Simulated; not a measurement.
# Zn15Sn8O32: results and run times by method

The system is a supercell of composition Zn15Sn8O32. A run at the HSE06 level (55 atoms, 1×1×1 shifted k mesh) took 66 s, on one NVIDIA H100 GPU and 2 threads of an AMD EPYC 7R13 (Zen 3), building on an earlier run. Every run below took under five minutes.

Cell: 55 atoms, edges of 8.654, 8.654 and 8.672 Å, angles of 90°, 90° and 87.7°, 11.80 Å³ per atom. Single points with forces, run with an electronic-structure code. Settings: plane waves to 420 eV with PAW (an earlier set); a 1×1×1 shifted k mesh; spin-polarised; total moment held; started from an earlier run. Each one ran with one NVIDIA H100 GPU and 2 threads of an AMD EPYC 7R13 (Zen 3).

| Method | Gap (eV) | Largest force (eV/Å) | Net moment (μB) | Wall time | Notes |
| --- | --- | --- | --- | --- | --- |
| PBEsol | 0.17 | 0.018 | 2.00 | 2.5 s |  |
| HSE06 | 0.68 | 0.475 | 2.00 | 66 s | also populations, field gradients and analysis of states |

No cost ratio is given, since the runs differ in settings. The gap is 0.51 eV wider with HSE06 than with PBEsol. At one k point in this cell, the results of HSE06 may be off.

Each time is the wall time of a single run on a host shared with other jobs, which makes it rough. Other jobs may have used the GPU too. The times of the program are those of a development build of December 2026. With spin, its times can include a search for a lower state. Gaps lie between the cell's highest filled and lowest empty level on the k mesh. The 1×1×1 mesh is coarse, and a denser one would cost more. The results hold for the settings shown, and need not be converged.
